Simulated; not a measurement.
# Ba3O3 at 8 levels of theory: results, times and hardware

Ba3O3 has 6 atoms, and is taken here with a charge of −1 and with spin multiplicity 2. A run at the RPA@PBE/def2-TZVPD level (240 basis functions) needed 14 s, on 4 threads of an Arm Neoverse V2, building on an earlier run. Every run below took under a minute.

Neighbour distances: Ba–Ba 3.63 to 4.29 Å, Ba–O 2.22 to 2.53 Å. Single points, run with an electronic-structure code. Settings: def2-TZVPD (240 functions); unrestricted; no search from other starts; core potential; started from an earlier run. Each run used 4 threads of an Arm Neoverse V2.

| Method | Energy (hartree) | Correlation energy (hartree) | Wall time | Notes |
| --- | --- | --- | --- | --- |
| BLYP-D4 | −302.44265 | – | 8.0 s |  |
| PBE-D4 | −302.36344 | – | 8.5 s | also forces |
| r²SCAN-D4 | −302.44050 | – | 13 s |  |
| BHLYP-D4 | −302.14418 | – | 12 s |  |
| PBE0-D4 | −302.26185 | – | 10 s |  |
| r²SCAN0-D4 | −302.29932 | – | 16 s |  |
| MP2 | −301.54821 | −1.35374 | 6.5 s | 3 frozen orbitals |
| RPA@PBE | −302.12734 | −2.02996 | 14 s | 3 frozen orbitals |

No ratio to PBE-D4 is drawn for the higher levels, since the runs differ in settings. The highest filled level lies above zero in at least one run, where the extra charge is then held only by the finite basis.

The RPA@PBE run was launched with `dft run in.yaml --threads 4 --pin off --events-out ev --progress --plain --max-ram 4787MiB`.

Times are wall-clock times, each measured once on a host shared with other jobs, which makes it rough. The program was a development build of December 2026, and later builds may differ in speed. The results hold for the settings shown, and need not be converged.
